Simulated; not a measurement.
# What r²SCAN and CCSD(T) cost for C3HGe

C3HGe (SMILES [C-]#C[CH]=[Ge]) has 5 atoms, and is taken here with a charge of −1 and with spin multiplicity 3, which need not be its ground state. A run at the CCSD(T)/def2-SVPD level (106 basis functions) needed 25 s, on 2 threads of an Arm Neoverse V1. Every run below took under a minute.

Neighbour distances: Ge–C 1.93 Å, C–C 1.28 to 1.37 Å, C–H 1.10 Å. Single points, run with an electronic-structure code. Settings: unrestricted. Hardware for each run: 2 threads of an Arm Neoverse V1.

| Method | Basis | Energy (hartree) | Correlation energy (hartree) | Wall time | Notes |
| --- | --- | --- | --- | --- | --- |
| MP2 | def2-TZVPPD (182 functions) | −2190.10867 | −0.65124 | 25 s | 12 frozen orbitals |
| CCSD(T) | def2-SVPD (106 functions) | −2189.69075 | −0.62517 | 25 s | 12 frozen orbitals |

No ratio is drawn from the two times, since the runs differ in settings.

Another geometry was used too. Neighbour distances: Ge–C 1.92 Å, C–C 1.26 to 1.38 Å, C–H 1.12 Å. Single point, computed with an electronic-structure code. Settings: def2-SVPD (106 functions); unrestricted; no search from other starts. r²SCAN-D4 took 3.9 s on 2 threads of an Arm Neoverse V1. Result: energy −2191.36550 hartree.

The CCSD(T)/def2-SVPD run was launched with `dft run input.yaml --threads 2 --pin off --max-ram 4350MiB --events-out events.jsonl --progress --plain --runs-dir runs`.

Each time is the wall time of a single run on a shared host, where other jobs can slow it. The program was a development build of December 2026, and later builds may differ in speed. Unless noted, its times include a search for a lower state from other starts. The results hold for the settings shown, and need not be converged.
